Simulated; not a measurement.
# LiAl15HO24 at 3 levels of theory: results, times and hardware

The system is a supercell of composition LiAl15HO24 with a charge of −1 per cell. A run at the HSE06 level (41 atoms, 1×1×1 shifted k mesh) finished in 6.7 s, on 8 threads of an AMD EPYC 9R45 (Zen 5), building on an earlier run. Every run below took under ten seconds.

Cell: 41 atoms, edges of 5.181, 10.361 and 10.361 Å, angles of 55.3°, 8.54 Å³ per atom. Single points with forces, run with an electronic-structure code. Settings: a 1×1×1 shifted k mesh; no spin polarisation. Hardware for each run: 8 threads of an AMD EPYC 9R45 (Zen 5).
- PBE (plane waves to 550 eV with PAW (an earlier set)): 1.2 s; gap 6.45 eV, largest force 0.030 eV/Å
- r²SCAN (plane waves to 500 eV with PAW (an earlier set)): 1.6 s; gap 7.32 eV, largest force 0.370 eV/Å
- HSE06 (plane waves to 420 eV with PAW (an earlier set); started from an earlier run; also populations and analysis of states): 6.7 s; gap 8.42 eV, largest force 0.520 eV/Å

No ratio to PBE is drawn for r²SCAN or HSE06, since the runs differ in settings.

The HSE06 run was launched with `dft run input.yaml --threads 8 --pin off --max-ram 18841MiB --backend cpu --events-out ev --progress --plain --runs-dir out`.

Each time is the wall time of a single run on a host shared with other jobs, which makes it rough. The program was a development build of December 2026, and later builds may differ in speed. Gaps lie between the cell's highest filled and lowest empty level on the k mesh. The 1×1×1 mesh is coarse, and a denser one would cost more. The results hold for the settings shown, and need not be converged.
